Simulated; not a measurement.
How long does CCSD(T) take for CH3FN?

CH3FN (SMILES [NH2+]=CF) has 6 atoms, and is taken here with a charge of +1 and with spin multiplicity 1. A run at the CCSD(T)/def2-TZVPP level (135 basis functions) needed 10 s, on 1 thread of an Arm Neoverse V1. Every run below took under a minute.

Neighbour distances: C–F 1.28 Å, C–N 1.28 Å, N–H 1.02 Å, C–H 1.09 Å. Single points, run with an electronic-structure code. Each run used 1 thread of an Arm Neoverse V1.

Method   Basis                       Energy (hartree)  Correlation energy (hartree)  HOMO–LUMO gap (eV)  Wall time  Notes
PBE0     def2-TZVPD (141 functions)  −194.08814        –                             9.32                3.3 s      also forces
CCSD(T)  def2-TZVPP (135 functions)  −193.95434        −0.63498                      –                   10 s       3 frozen orbitals

No ratio is drawn from the two times, since the runs differ in settings.

Another geometry was used too. Neighbour distances: C–F 1.27 Å, C–N 1.27 Å, N–H 1.02 to 1.03 Å, C–H 1.09 Å. Single point, run with an electronic-structure code. Settings: def2-SVP (57 functions); no search from other starts. r²SCAN-D4 took 1.1 s on 1 thread of an Arm Neoverse V1. Result: energy −193.96537 hartree.

The CCSD(T)/def2-TZVPP run was launched with:
    dft run input.yaml --threads 1 --pin off --max-ram 2610MiB --events-out events.jsonl --progress --plain --runs-dir runs

Times are wall-clock times, each measured once on a shared host, where other jobs can slow it. The program was a development build of December 2026, and later builds may differ in speed. Unless noted, its times include a search for a lower state from other starts. The results hold for the settings shown, and need not be converged.
